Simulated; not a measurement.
# Timings for MgHO: MP2 and CAM-B3LYP

MgHO has 3 atoms, and is taken here with a charge of −1 and with spin multiplicity 1. A geometry optimisation at the CAM-B3LYP-D4/def2-SVP level (37 basis functions) needed 5.2 s, on 1 thread of an Intel Xeon at 2.7 GHz.

Neighbour distances at the start: Mg–O 1.65 Å, Mg–H 1.85 Å. Geometry optimisation, run with an electronic-structure code. Settings: def2-SVP (37 functions). CAM-B3LYP-D4 took 5.2 s on 1 thread of an Intel Xeon at 2.7 GHz. Result: energy −275.72919 hartree.

Neighbour distances at the start: Mg–O 1.81 Å, Mg–H 1.78 Å. Geometry optimisation, computed with an electronic-structure code. Settings: def2-TZVPD. MP2 took 13 s on 1 thread of an Arm Neoverse N1. Result: energy −275.52477 hartree, correlation energy −0.49893 hartree.

The CAM-B3LYP-D4/def2-SVP run was launched with `dft run input.yaml --threads 1 --pin off --max-ram 2048MiB --backend cpu --events-out ev --progress --plain --runs-dir out`.

Each time is the wall time of a single run on a host shared with other jobs, which makes it rough. The program was a development build of December 2026, and later builds may differ in speed. Unless noted, its times include a search for a lower state from other starts. The results hold for the settings shown, and need not be converged.
